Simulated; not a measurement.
# The cost of calculations on CH3Al

CH3Al has 5 atoms, and is taken here with a charge of −1 and with spin multiplicity 2. A run at the CCSD(T)/def2-TZVPP level (115 basis functions) needed 12 s, on 1 thread of an AMD EPYC 9R45 (Zen 5).

Neighbour distances: Al–C 2.09 Å, C–H 1.11 Å. Single points, computed with an electronic-structure code. Settings: def2-TZVPP (115 functions); unrestricted. Hardware for each run: 1 thread of an AMD EPYC 9R45 (Zen 5).

| Method | Energy (hartree) | Correlation energy (hartree) | Wall time | Notes |
| --- | --- | --- | --- | --- |
| BLYP | −282.29345 | – | 4.8 s |  |
| PBE | −282.12107 | – | 4.5 s |  |
| r²SCAN | −282.26019 | – | 9.0 s |  |
| HF | −281.49559 | – | 4.8 s |  |
| B3LYP | −282.34322 | – | 5.4 s |  |
| PBE0-D4 | −282.15333 | – | 5.4 s |  |
| ωB97M-V | −282.26272 | – | 12 s |  |
| B2PLYP | −282.15397 | – | 6.6 s | 6 frozen orbitals |
| MP2 | −281.74101 | −0.24541 | 4.2 s | 6 frozen orbitals |
| RPA@PBE | −281.94102 | −0.46659 | 5.7 s | 6 frozen orbitals |
| CCSD(T) | −281.78558 | −0.28999 | 12 s | 6 frozen orbitals |

No ratio to PBE is drawn for the higher levels, because of different settings or searches for a lower state. ⟨S²⟩ of the unrestricted determinant reaches 0.93, against 0.75 for a pure spin state. MP2 gives 85 % of the correlation energy of CCSD(T). The T1 diagnostic reaches 0.050, so coupled cluster is less dependable here than usual.

The CCSD(T) run was launched with `dft run run.yaml --threads 1 --pin off --max-ram 3480MiB --events-out events.jsonl --progress --plain --runs-dir runs`.

Times are wall-clock times, each measured once on a host shared with other jobs, which makes it rough. The program was a development build of December 2026, and later builds may differ in speed. Unless noted, its times include a search for a lower state from other starts. Results belong to these settings; their convergence is not shown here.
